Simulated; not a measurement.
# How long does r²SCAN take for Pb2SiC3?

The system is a crystal of composition Pb2SiC3. A relaxation of cell and atoms at the r²SCAN level (12 atoms, 6×6×6 k mesh) took 2.9 min, on 2 threads of an Intel Xeon 6975P-C (Granite Rapids). Every run below took under five minutes.

Starting cell: 12 atoms, space group Cmc2_1, edges of 5.768, 6.096 and 6.096 Å, angles of 120°, 90° and 90°, 15.47 Å³ per atom. Relaxation of cell and atoms, run with an electronic-structure code. Settings: plane waves to 500 eV with PAW; a 6×6×6 k mesh; no spin polarisation. r²SCAN took 2.9 min on 2 threads of an Intel Xeon 6975P-C (Granite Rapids). Result: relaxed volume 15.19 Å³/atom, gap 0.96 eV.

Starting cell: 12 atoms, space group Cmc2_1, edges of 5.814, 6.144 and 6.144 Å, angles of 120°, 90° and 90°, 15.84 Å³ per atom. Relaxation of cell and atoms, computed with an electronic-structure code. Settings: plane waves to 420 eV with PAW; a 6×6×6 k mesh; no spin polarisation. PBE took 3.9 min on 2 threads of an Intel Xeon Platinum 8488C (Sapphire Rapids). Result: relaxed volume 15.53 Å³/atom, gap 0.69 eV.

The r²SCAN run was launched with `dft run input.yaml --threads 2 --pin off --max-ram 5120MiB --backend cpu --events-out ev --progress --plain --runs-dir out`.

Each time is the wall time of a single run on a host shared with other jobs, which makes it rough. The times of the program are those of a development build of December 2026. Gaps are read on the k mesh, which can miss the band edges. The results hold for the settings shown, and need not be converged.
